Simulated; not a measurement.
# CH5FGeSn at 2 levels of theory: results, times and hardware

CH5FGeSn has 9 atoms, and is taken here as neutral and with spin multiplicity 1. A run at the r²SCAN-D4/def2-SVP level (111 basis functions) took 2.6 s, on 2 threads of an Arm Neoverse V1. Every run below took under ten seconds.

Neighbour distances: Sn–Ge 2.87 Å, Sn–F 2.10 Å, Ge–C 2.04 Å, C–H 1.09 Å. No bond of normal length joins CH3FGeSn, H and H, which come within 1.95 Å. Single points, run with an electronic-structure code. Each one ran with 2 threads of an Arm Neoverse V1.

| Method | Basis | Energy (hartree) | Wall time | Notes |
| --- | --- | --- | --- | --- |
| r²SCAN-D4 | def2-SVP (111 functions) | −2431.85846 | 2.6 s | no search from other starts; core potential |
| HF | STO-3G (60 functions) | −8153.18025 | 0.64 s |  |

No ratio is drawn from the two times, since the runs differ in settings.

The r²SCAN-D4/def2-SVP run was launched with `dft run input.yaml --threads 2 --pin off --max-ram 4350MiB --events-out events.jsonl --progress --plain --runs-dir runs`.

Times are wall-clock times, each measured once on a host shared with other jobs, which makes it rough. The times of the program are those of a development build of December 2026. Unless noted, its times include a search for a lower state from other starts. The results hold for the settings shown, and need not be converged.
